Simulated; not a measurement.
# The cost of calculations on NaSe

NaSe has 2 atoms, and is taken here with a charge of −1 and with spin multiplicity 3, which need not be its ground state. A run at the CCSDT(Q)/aug-cc-pVDZ level (63 basis functions) finished in 95 s, on 1 thread of an Arm Neoverse V1.

Neighbour distances: Na–Se 2.78 Å. Single points, run with an electronic-structure code. Each one ran with 1 thread of an Arm Neoverse V1.

| Method | Basis | Energy (hartree) | Correlation energy (hartree) | Wall time | Notes |
| --- | --- | --- | --- | --- | --- |
| PBE | aug-cc-pVDZ (63 functions) | −2563.37925 | – | 23 s | unrestricted |
| r²SCAN | aug-cc-pVDZ (63 functions) | −2563.81430 | – | 74 s | unrestricted; also forces |
| HF | aug-cc-pVDZ (63 functions) | −2561.72944 | – | 8.0 s | unrestricted |
| B3LYP | aug-cc-pVDZ (63 functions) | −2563.91031 | – | 29 s | unrestricted |
| BHLYP | aug-cc-pVDZ (63 functions) | −2563.84116 | – | 34 s | unrestricted |
| r²SCAN0 | aug-cc-pVDZ (63 functions) | −2563.80377 | – | 18 s | unrestricted |
| B2PLYP | aug-cc-pVDZ (63 functions) | −2563.31536 | – | 45 s | 19 frozen orbitals; unrestricted |
| MP2 | aug-cc-pVDZ (63 functions) | −2561.83379 | −0.10435 | 12 s | 19 frozen orbitals; unrestricted; also forces |
| RPA@PBE | aug-cc-pVDZ (63 functions) | −2561.92031 | −0.20749 | 35 s | 19 frozen orbitals; unrestricted |
| MRCISD+Q(4,6) | def2-mTZVP (50 functions) | −2561.86435 | – | 12 s | frozen core; restricted open-shell |
| BCCD | aug-cc-pVDZ (63 functions) | −2561.84992 | −0.12048 | 46 s | 19 frozen orbitals; unrestricted |
| CCSD(T) | aug-cc-pVDZ (63 functions) | −2561.85339 | −0.12395 | 48 s | 19 frozen orbitals; unrestricted; also forces |
| CCSDT | def2-SVP (47 functions) | −2561.50328 | −0.11575 | 10 s | 19 frozen orbitals; unrestricted |
| CCSDT(Q) | aug-cc-pVDZ (63 functions) | −2561.85424 | −0.12480 | 95 s | 19 frozen orbitals; unrestricted |

No ratio to PBE/aug-cc-pVDZ is drawn for the higher levels, because of different settings or searches for a lower state. The highest filled level lies above zero in at least one run, where the extra charge is then held only by the finite basis. CCSDT(Q)/aug-cc-pVDZ lies 0.85 millihartree below CCSD(T)/aug-cc-pVDZ.

The CCSDT(Q)/aug-cc-pVDZ run was launched with `dft run in.yaml --threads 1 --pin off --events-out ev --progress --plain --max-ram 2393MiB`.

Each time is the wall time of a single run on a host shared with other jobs, which makes it rough. The program was a development build of December 2026, and later builds may differ in speed. Unless noted, its times include a search for a lower state from other starts. The results hold for the settings shown, and need not be converged.
